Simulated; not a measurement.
What PBE and r²SCAN cost for MoCl6

The system is a crystal of composition MoCl6. A run at the r²SCAN level (14 atoms, 4×4×4 k mesh) took 39 s, on 1 thread of an Intel Xeon 6975P-C (Granite Rapids).

Cell: 14 atoms, space group P4/mnc, edges of 7.730, 7.730 and 8.643 Å, angles of 90°, 36.89 Å³ per atom. Single points with forces and stress, run with an electronic-structure code. Settings: no spin polarisation. Each one ran with 1 thread of an Intel Xeon 6975P-C (Granite Rapids).

Method  Basis        k mesh  Gap (eV)  Pressure (GPa)  Largest force (eV/Å)  Wall time
PBE     PAW, 420 eV  2×2×2   1.27      0.0             0.010                 5.9 s
r²SCAN  PAW, 500 eV  4×4×4   1.45      −0.8            0.170                 39 s

No cost ratio is given, since the runs differ in settings.

The r²SCAN run was launched with:
    dft run input.yaml --threads 1 --pin off --max-ram 2560MiB --backend cpu --events-out ev --progress --plain --runs-dir out

Times are wall-clock times, each measured once on a shared host, where other jobs can slow it. The times of the program are those of a development build of December 2026. Gaps are read on the k mesh, which can miss the band edges. The results hold for the settings shown, and need not be converged.
